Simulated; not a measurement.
# C4H6Mg at 2 levels of theory: results, times and hardware

C4H6Mg has 11 atoms, and is taken here as neutral and with spin multiplicity 1. A run at the r²SCAN-D4/def2-SVP level (104 basis functions) took 1.8 s, on 2 threads of an Intel Xeon at 2.7 GHz.

Neighbour distances: Mg–C 2.06 to 2.53 Å, C–C 1.32 to 1.53 Å, Mg–H 1.63 Å, C–H 1.08 to 1.10 Å. Single points, run with an electronic-structure code. Each one ran with 2 threads of an Intel Xeon at 2.7 GHz.
- r²SCAN-D4 (def2-SVP, 104 functions; no search from other starts): 1.8 s; energy −355.69387 hartree
- HF (STO-3G, 35 functions): 0.25 s; energy −350.09340 hartree

No ratio is drawn from the two times, since the runs differ in settings.

The r²SCAN-D4/def2-SVP run was launched with `dft run input.yaml --threads 2 --pin off --max-ram 4350MiB --events-out events.jsonl --progress --plain --runs-dir runs`.

Times are wall-clock times, each measured once on a host shared with other jobs, which makes it rough. The times of the program are those of a development build of December 2026. Unless noted, its times include a search for a lower state from other starts. The results hold for the settings shown, and need not be converged.
